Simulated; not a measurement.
GeHBrClF at 11 levels of theory: results, times and hardware

GeHBrClF (SMILES [F][GeH]([Cl])[Br]) has 5 atoms, and is taken here as neutral and with spin multiplicity 1. A run at the CCSD(T)/def2-TZVPP level (183 basis functions) finished in 66 s, on 4 threads of an Arm Neoverse V2. Every run below took under five minutes.

Neighbour distances: Ge–Br 2.27 Å, Ge–Cl 2.12 Å, Ge–F 1.72 Å, Ge–H 1.52 Å. Single points, run with an electronic-structure code. Hardware for each run: 4 threads of an Arm Neoverse V2.

Method        Basis                       Energy (hartree)  Correlation energy (hartree)  HOMO–LUMO gap (eV)  Dipole (D)  Wall time  Notes
LDA           def2-TZVPP (183 functions)  −5203.15120       –                             5.25                –           0.85 s
BLYP-D4       def2-TZVPP (183 functions)  −5212.06902       –                             5.24                –           1.4 s
B97M-V        def2-TZVPP (183 functions)  −5210.98554       –                             6.14                –           5.0 s
r²SCAN-D4     def2-TZVPP (183 functions)  −5211.89900       –                             6.01                1.71        3.4 s      also forces
CAM-B3LYP-D4  def2-TZVPP (183 functions)  −5212.23238       –                             10.02               –           2.6 s
HSE06-D4      def2-TZVPP (183 functions)  −5211.18260       –                             6.91                –           2.6 s
PBE0-D4       def2-TZVPP (183 functions)  −5211.18915       –                             7.68                –           2.3 s
PBE-QIDH      def2-TZVPP (183 functions)  −5210.45724       –                             –                   –           3.5 s      24 frozen orbitals
MP2           def2-QZVPP (335 functions)  −5209.18874       −1.58261                      –                   –           11 s       24 frozen orbitals
RPA@PBE       def2-TZVPP (183 functions)  −5208.88022       −1.45559                      –                   –           2.8 s      24 frozen orbitals
CCSD(T)       def2-TZVPP (183 functions)  −5208.50793       −1.01091                      –                   –           66 s       24 frozen orbitals

At the same numerical settings on the same kind of machine, PBE-QIDH/def2-TZVPP took about 2.5 times as long as BLYP-D4/def2-TZVPP, RPA@PBE/def2-TZVPP about 2.0 times and CCSD(T)/def2-TZVPP about 47 times. No ratio to BLYP-D4/def2-TZVPP is drawn for r²SCAN-D4/def2-TZVPP or MP2/def2-QZVPP, since the runs differ in settings.

The CCSD(T)/def2-TZVPP run was launched with:
    dft run in.yaml --threads 4 --pin off --events-out ev --progress --plain --max-ram 10444MiB

Each time is the wall time of a single run on a host shared with other jobs, which makes it rough. The times of the program are those of a development build of December 2026. Unless noted, its times include a search for a lower state from other starts. Results belong to these settings; their convergence is not shown here.
